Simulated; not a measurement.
# BeGa36N36 at 3 levels of theory: results, times and hardware

The system is a supercell of composition BeGa36N36. A run at the HSE06 level (73 atoms, 1×1×1 shifted k mesh) took 77 s, on one NVIDIA H100 GPU and 4 threads of an AMD EPYC 7R13 (Zen 3), building on an earlier run. Every run below took under five minutes.

Cell: 73 atoms, edges of 9.656, 9.656 and 10.487 Å, angles of 90°, 90° and 120°, 11.60 Å³ per atom. Single points with forces, run with an electronic-structure code. Settings: spin-polarised; total moment held. Each run used one NVIDIA H100 GPU and 4 threads of an AMD EPYC 7R13 (Zen 3).

| Method | Basis | k mesh | Gap (eV) | Largest force (eV/Å) | Net moment (μB) | Wall time | Notes |
| --- | --- | --- | --- | --- | --- | --- | --- |
| PBE | PAW (an earlier set), 420 eV | 2×2×2 shifted | none | 0.109 | 2.00 | 23 s | started from an earlier run; also populations, field gradients and analysis of states |
| r²SCAN | PAW (an earlier set), 500 eV | 2×2×2 shifted | none | 0.127 | 2.00 | 8.6 s |  |
| HSE06 | PAW (an earlier set), 420 eV | 1×1×1 shifted | 0.20 | 0.111 | 2.00 | 77 s | started from an earlier run; also populations, field gradients and analysis of states |

No ratio to PBE is drawn for r²SCAN or HSE06, since the runs differ in settings. At one k point in this cell, the results of HSE06 may be off.

Each time is the wall time of a single run on a shared host, where other jobs can slow it. Other jobs may have used the GPU too. The program was a development build of December 2026, and later builds may differ in speed. With spin, its times can include a search for a lower state. Gaps lie between the cell's highest filled and lowest empty level on the k mesh. The 1×1×1 mesh is coarse, and a denser one would cost more. The results hold for the settings shown, and need not be converged.
